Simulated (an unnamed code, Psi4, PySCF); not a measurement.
# What PBE and CCSD(T) cost for C3H3N

C3H3N has 7 atoms, and is taken here as neutral and with spin multiplicity 1. A run at the CCSD(T)/cc-pVQZ level (310 basis functions) finished in 34 s in the unnamed code, on one NVIDIA H100 GPU and 2 threads of an AMD EPYC 7R13 (Zen 3).

Neighbour distances: C–N 1.18 Å, C–C 1.34 to 1.43 Å, C–H 1.08 to 1.09 Å. Single points, run with the unnamed code.

| Method | Basis | Energy (hartree) | Correlation energy (hartree) | Wall time | Hardware | Notes |
| --- | --- | --- | --- | --- | --- | --- |
| PBE | cc-pVQZ (310 functions) | −170.68695 | – | 4.5 s | 1 × NVIDIA H100 + 2 threads, AMD EPYC 7R13 (Zen 3) | unrestricted |
| r²SCAN | cc-pVQZ (310 functions) | −170.79801 | – | 6.5 s | 1 × NVIDIA H100 + 2 threads, AMD EPYC 7R13 (Zen 3) | unrestricted |
| HF | cc-pVQZ (310 functions) | −169.83349 | – | 30 s | 1 thread, AMD EPYC 7R13 (Zen 3) | unrestricted |
| B3LYP | cc-pVQZ (310 functions) | −170.90803 | – | 7.0 s | 1 × NVIDIA H100 + 2 threads, AMD EPYC 7R13 (Zen 3) | unrestricted |
| PBE0 | cc-pVQZ (310 functions) | −170.68978 | – | 8.0 s | 1 × NVIDIA H100 + 2 threads, AMD EPYC 7R13 (Zen 3) | unrestricted |
| ωB97M-V | cc-pVQZ (310 functions) | −170.83527 | – | 5.5 s | 1 × NVIDIA H100 + 2 threads, AMD EPYC 7R13 (Zen 3) | unrestricted |
| B2PLYP | cc-pVQZ (310 functions) | −170.77455 | – | 7.5 s | 1 × NVIDIA H100 + 2 threads, AMD EPYC 7R13 (Zen 3) | 4 frozen orbitals; unrestricted |
| RPA@PBE | cc-pVQZ (310 functions) | −170.91662 | −1.12533 | 9.0 s | 1 × NVIDIA H100 + 2 threads, AMD EPYC 7R13 (Zen 3) | 4 frozen orbitals; unrestricted |
| FIC-NEVPT4(SD)(8,8) | cc-pVDZ (71 functions) | −170.36633 | – | 12 s | 1 × NVIDIA H100 + 2 threads, AMD EPYC 7R13 (Zen 3) | frozen core |
| CCSD(T) | cc-pVQZ (310 functions) | −170.57883 | −0.74535 | 34 s | 1 × NVIDIA H100 + 2 threads, AMD EPYC 7R13 (Zen 3) | 4 frozen orbitals; unrestricted |
| CCSDT(Q) | 6-31G* (66 functions) | −170.34771 | −0.58302 | 69 s | 1 × NVIDIA H100 + 2 threads, AMD EPYC 7R13 (Zen 3) | 4 frozen orbitals; unrestricted |
| CCSDTQ | STO-3G (23 functions) | −167.94089 | −0.30319 | 3.5 min | 1 × NVIDIA H100 + 2 threads, AMD EPYC 7R13 (Zen 3) | 4 frozen orbitals; unrestricted |

No ratio to PBE/cc-pVQZ is drawn for the higher levels, because of different settings or searches for a lower state. ⟨S²⟩ of the unrestricted determinant reaches 0.75, against 0.00 for a pure spin state. The T1 diagnostic reaches 0.078, so coupled cluster is less dependable here than usual.

Another geometry was used too. Neighbour distances: C–N 1.15 Å, C–C 1.33 to 1.42 Å, C–H 1.08 Å. Single points, run with Psi4 1.11. Settings: 6-311+G** (106 functions).

| Method | Energy (hartree) | Correlation energy (hartree) | HOMO–LUMO gap (eV) | Dipole (D) | Hardware | Notes |
| --- | --- | --- | --- | --- | --- | --- |
| PBE | −170.66057 | – | 4.66 | 3.93 | 1 thread, AMD EPYC 9R45 (Zen 5) | also forces |
| M06-L | −170.85264 | – | 5.05 | 3.96 | 1 thread, Intel Xeon 6975P-C (Granite Rapids) |  |
| HF | −169.80973 | – | 12.41 | 4.38 | 1 thread, AMD EPYC 9R45 (Zen 5) | also forces |
| B3LYP | −170.88277 | – | 6.29 | 4.04 | 1 thread, Intel Xeon 6975P-C (Granite Rapids) |  |
| DSD-PBEP86 | −170.52712 | – | – | – | 1 thread, AMD EPYC 9R45 (Zen 5) | 4 frozen orbitals; density fitting for correlation |
| MP2 | −170.38194 | −0.57220 | – | – | 1 thread, AMD EPYC 9R45 (Zen 5) | 4 frozen orbitals |
| MP3 | −170.39352 | −0.58379 | – | – | 1 thread, AMD EPYC 9R45 (Zen 5) | 4 frozen orbitals |
| CCSD(T) | −170.43148 | −0.62175 | – | – | 1 thread, Intel Xeon Platinum 8488C (Sapphire Rapids) | 4 frozen orbitals |

MP2 gives 92 % of the correlation energy of CCSD(T).

Neighbour distances at the start: C–N 1.17 Å, C–C 1.35 to 1.43 Å, C–H 1.10 Å. Geometry optimisations, run with the unnamed code.

| Method | Basis | Energy (hartree) | Dipole (D) | Wall time | Hardware | Notes |
| --- | --- | --- | --- | --- | --- | --- |
| PBE-D4 | def2-SVP (71 functions) | −170.49115 | 3.67 | 4.9 s | 2 threads, Intel Xeon Platinum 8259CL (Cascade Lake) |  |
| r²SCAN-D4 | def2-TZVPP (166 functions) | −170.79358 | 4.00 | 78 s | 4 threads, Intel Xeon at 2.5 GHz (Skylake/Cascade Lake) |  |
| B3LYP-D4 | def2-TZVPP (166 functions) | −170.90901 | 4.00 | 68 s | 4 threads, Intel Xeon at 2.5 GHz (Skylake/Cascade Lake) |  |
| B2PLYP | def2-TZVPP (166 functions) | −170.75699 | – | 26 s | 4 threads, Intel Xeon Platinum 8375C (Ice Lake) | 4 frozen orbitals |

No ratio to PBE-D4/def2-SVP is drawn for r²SCAN-D4/def2-TZVPP, B3LYP-D4/def2-TZVPP or B2PLYP/def2-TZVPP, since the runs differ in hardware and settings.

Neighbour distances: C–N 1.15 Å, C–C 1.33 to 1.42 Å, C–H 1.08 Å. Single points, computed with PySCF 2.14.0. Settings: 6-311+G** (106 functions). Each one ran with 1 thread of an Arm Neoverse V1.

| Method | Energy (hartree) | Correlation energy (hartree) | HOMO–LUMO gap (eV) | Dipole (D) | Notes |
| --- | --- | --- | --- | --- | --- |
| PBE | −170.66057 | – | 4.66 | 3.93 |  |
| r²SCAN | −170.77216 | – | 5.03 | 4.04 |  |
| PBE0 | −170.66583 | – | 6.74 | 4.05 |  |
| B2PLYP | −170.71135 | – | – | – | 4 frozen orbitals |
| CCSD(T) | −170.43148 | −0.62175 | – | – | 4 frozen orbitals |

The CCSD(T)/cc-pVQZ run was launched with `dft run in.yaml --threads 2 --pin off --events-out ev --progress --plain --max-ram 24576MiB --backend cuda --devices 0, --max-vram 18GiB`.

Each time is the wall time of a single run on a host shared with other jobs, which makes it rough. Other jobs may have used the GPU too. The times of the unnamed code are those of a development build of December 2026. Unless noted, its times include a search for a lower state from other starts. The results hold for the settings shown, and need not be converged.
